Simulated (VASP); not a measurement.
# C60N3 at 3 levels of theory: results, times and hardware

The system is a supercell of composition C60N3. A run at the HSE06 level (63 atoms, 1×1×1 k mesh) needed 13 min in VASP, on one NVIDIA H100 GPU and 4 MPI ranks on an AMD EPYC 7R13 (Zen 3).

Cell: 63 atoms, edges of 7.143 Å, angles of 90°, 5.79 Å³ per atom. Single points with forces, stress and populations, computed with VASP 6.6.1. Settings: plane waves to 520 eV with PAW (C, N); spin-polarised; total moment held.

| Method | k mesh | Pressure (GPa) | Largest force (eV/Å) | Net moment (μB) | Wall time | Hardware | Notes |
| --- | --- | --- | --- | --- | --- | --- | --- |
| LDA | 2×2×2 | −14.8 | 0.376 | 1.00 | 8.0 min | 1 × NVIDIA H100 + 4 MPI ranks, AMD EPYC 7R13 (Zen 3) | also field gradients |
| PBE | 2×2×2 | −0.8 | 0.021 | 1.00 | 5.9 min | 4 MPI ranks, Intel Xeon Platinum 8259CL (Cascade Lake) |  |
| HSE06 | 1×1×1 | −9.2 | 0.680 | 1.00 | 13 min | 1 × NVIDIA H100 + 4 MPI ranks, AMD EPYC 7R13 (Zen 3) | PRECFOCK = Fast; also field gradients |

No ratio to PBE is drawn for HSE06, since the runs differ in hardware and settings. The time of HSE06 includes a first step with PBE, which took 2.9 min. A busy host probably lengthened the runs of LDA and HSE06.

Each step of the HSE06 run was launched with `mpirun -np 4 vasp_std > vasp.out`.

Each time is the wall time of a single run on a host shared with other jobs, which makes it rough. Other jobs may have used the GPU too. The 1×1×1 mesh is coarse, and a denser one would cost more. The results hold for the settings shown, and need not be converged.
